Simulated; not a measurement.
# How long does r²SCAN take for CH4ClGaSi?

CH4ClGaSi (SMILES C[SiH-][Ga+][Cl]) has 8 atoms, and is taken here as neutral and with spin multiplicity 3, which need not be its ground state. A run at the r²SCAN-D4/def2-SVP level (102 basis functions) finished in 3.6 s, on 2 threads of an Arm Neoverse V2.

Neighbour distances include: Ga–Cl 2.18 Å, Ga–Si 2.58 Å, Si–C 1.93 Å, Si–H 1.49 Å. Single points, computed with an electronic-structure code. Settings: unrestricted. Hardware for each run: 2 threads of an Arm Neoverse V2.
- r²SCAN-D4 (def2-SVP, 102 functions; no search from other starts): 3.6 s; energy −2714.45185 hartree
- HF (STO-3G, 45 functions): 5.4 s; energy −2680.88057 hartree

No cost ratio is given, since the runs differ in settings.

The r²SCAN-D4/def2-SVP run was launched with `dft run input.yaml --threads 2 --pin off --max-ram 4350MiB --events-out events.jsonl --progress --plain --runs-dir runs`.

Times are wall-clock times, each measured once on a shared host, where other jobs can slow it. The program was a development build of December 2026, and later builds may differ in speed. Unless noted, its times include a search for a lower state from other starts. Results belong to these settings; their convergence is not shown here.
